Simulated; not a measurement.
# CH6NOSb: results and run times by method

CH6NOSb (SMILES [NH2][SbH][CH2]O) has 10 atoms, and is taken here as neutral and with spin multiplicity 1. A run at the CCSD(T)/def2-TZVPP level (227 basis functions) took 2.6 min, on 4 threads of an Arm Neoverse V1.

Neighbour distances include: Sb–N 2.04 Å, C–Sb 2.17 Å, C–O 1.41 Å, Sb–H 1.73 Å. Single points, run with an electronic-structure code. Settings: core potential. Hardware for each run: 4 threads of an Arm Neoverse V1.

| Method | Basis | Energy (hartree) | Correlation energy (hartree) | HOMO–LUMO gap (eV) | Dipole (D) | Wall time | Notes |
| --- | --- | --- | --- | --- | --- | --- | --- |
| PBE-D4 | def2-TZVPP (227 functions) | −411.79642 | – | 4.44 | 1.43 | 2.8 s | also forces |
| r²SCAN-D4 | def2-TZVPP (227 functions) | −411.99737 | – | 4.99 | 1.51 | 4.4 s | also forces |
| PBE0-D4 | def2-TZVPP (227 functions) | −411.81353 | – | 6.38 | – | 2.5 s |  |
| ωB97M-V | def2-TZVPP (227 functions) | −411.88473 | – | 10.11 | 1.50 | 10 s | also forces |
| ωB97X-V | def2-TZVPP (227 functions) | −411.92133 | – | 10.49 | – | 7.0 s |  |
| B2PLYP | def2-TZVPP (227 functions) | −411.65521 | – | – | – | 4.9 s | 7 frozen orbitals |
| MP2 | def2-QZVPP (433 functions) | −411.26354 | −1.27596 | – | – | 17 s | 7 frozen orbitals |
| CCSD(T) | def2-TZVPP (227 functions) | −411.01870 | −1.04207 | – | – | 2.6 min | 7 frozen orbitals |

At the same numerical settings on the same kind of machine, r²SCAN-D4/def2-TZVPP took about 1.6 times as long as PBE-D4/def2-TZVPP, and ωB97M-V/def2-TZVPP about 3.6 times. No ratio to PBE-D4/def2-TZVPP is drawn for the other higher levels, since the runs differ in settings.

The CCSD(T)/def2-TZVPP run was launched with `dft run in.yaml --threads 4 --pin off --events-out ev --progress --plain --max-ram 10444MiB`.

Times are wall-clock times, each measured once on a host shared with other jobs, which makes it rough. The program was a development build of December 2026, and later builds may differ in speed. Unless noted, its times include a search for a lower state from other starts. Results belong to these settings; their convergence is not shown here.
